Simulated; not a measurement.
What HF and r²SCAN cost for InH5SeO3

InH5SeO3 (SMILES [OH][InH2-][Se+](O)O) has 10 atoms, and is taken here as neutral and with spin multiplicity 1. A run at the r²SCAN-D4/def2-SVP level (125 basis functions) took 3.3 s, on 2 threads of an Arm Neoverse V2.

Neighbour distances include: In–Se 2.88 Å, In–O 1.93 Å, Se–O 1.75 to 1.78 Å, In–H 1.68 to 1.73 Å. Single points, run with an electronic-structure code. Hardware for each run: 2 threads of an Arm Neoverse V2.

Method     Basis                     Energy (hartree)  HOMO–LUMO gap (eV)  Wall time  Notes
r²SCAN-D4  def2-SVP (125 functions)  −2819.79294       3.76                3.3 s      no search from other starts; core potential
HF         STO-3G (65 functions)     −8280.79046       –                   0.74 s

No cost ratio is given, since the runs differ in settings.

The r²SCAN-D4/def2-SVP run was launched with:
    dft run input.yaml --threads 2 --pin off --max-ram 5220MiB --events-out events.jsonl --progress --plain --runs-dir runs

Each time is the wall time of a single run on a shared host, where other jobs can slow it. The program was a development build of December 2026, and later builds may differ in speed. Unless noted, its times include a search for a lower state from other starts. The results hold for the settings shown, and need not be converged.
